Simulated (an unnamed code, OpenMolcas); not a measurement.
# How long does CCSD(T) take for C2MgN2?

C2MgN2 has 5 atoms, and is taken here as neutral and with spin multiplicity 1. A run at the CCSD(T)/def2-TZVPP level (156 basis functions) finished in 20 s in the unnamed code, on 4 threads of an AMD EPYC 7B13 (Zen 3), building on an earlier run.

Neighbour distances: Mg–C 2.03 Å, C–N 1.16 Å. Single points, run with the unnamed code. Settings: no search from other starts; started from an earlier run. Hardware for each run: 4 threads of an AMD EPYC 7B13 (Zen 3).

| Method | Basis | Energy (hartree) | Correlation energy (hartree) | HOMO–LUMO gap (eV) | Wall time | Notes |
| --- | --- | --- | --- | --- | --- | --- |
| BLYP-D4 | def2-TZVP (156 functions) | −385.84514 | – | 5.49 | 0.80 s |  |
| PBE-D4 | def2-TZVP (156 functions) | −385.51882 | – | 5.50 | 0.85 s |  |
| r²SCAN-D4 | def2-TZVP (156 functions) | −385.72953 | – | 6.24 | 1.3 s |  |
| HF | def2-TZVP (156 functions) | −384.33896 | – | 13.13 | 0.80 s |  |
| HSE06-D4 | def2-TZVP (156 functions) | −385.51692 | – | 7.16 | 1.1 s |  |
| LC-ωPBE | def2-TZVP (156 functions) | −385.63744 | – | 12.77 | 0.95 s |  |
| r²SCAN0-D4 | def2-TZVP (156 functions) | −385.69079 | – | 8.33 | 1.7 s |  |
| MP2 | def2-TZVP (156 functions) | −385.19559 | −0.85662 | – | 1.3 s | 5 frozen orbitals |
| RPA@PBE | def2-TZVP (156 functions) | −385.59706 | −1.29902 | – | 2.2 s | 5 frozen orbitals |
| CCSD(T) | def2-TZVPP (156 functions) | −385.24173 | −0.90276 | – | 20 s | 5 frozen orbitals |

No ratio to PBE-D4/def2-TZVP is drawn for the higher levels, because of different settings or a start from an earlier run.

Another geometry was used too. Neighbour distances: Mg–C 2.07 Å, C–N 1.15 Å. Single points with forces, computed with OpenMolcas 26.06. Each one ran with 1 thread of an Intel Xeon 6975P-C (Granite Rapids).

| Method | Basis | Energy (hartree) | HOMO–LUMO gap (eV) | Dipole (D) |
| --- | --- | --- | --- | --- |
| BP86 | aug-cc-pVDZ (119 functions) | −385.81805 | 5.59 | 0.27 |
| HF | def2-SVP (74 functions) | −384.04808 | 13.30 | 0.30 |
| PBE0 | def2-SVP (74 functions) | −385.24174 | 7.89 | 0.27 |

The CCSD(T)/def2-TZVPP run was launched with `dft run in.yaml --threads 4 --pin off --events-out ev --progress --plain --max-ram 3916MiB`.

Times are wall-clock times, each measured once on a shared host, where other jobs can slow it. The unnamed code was a development build of December 2026, and later builds may differ in speed. Results belong to these settings; their convergence is not shown here.
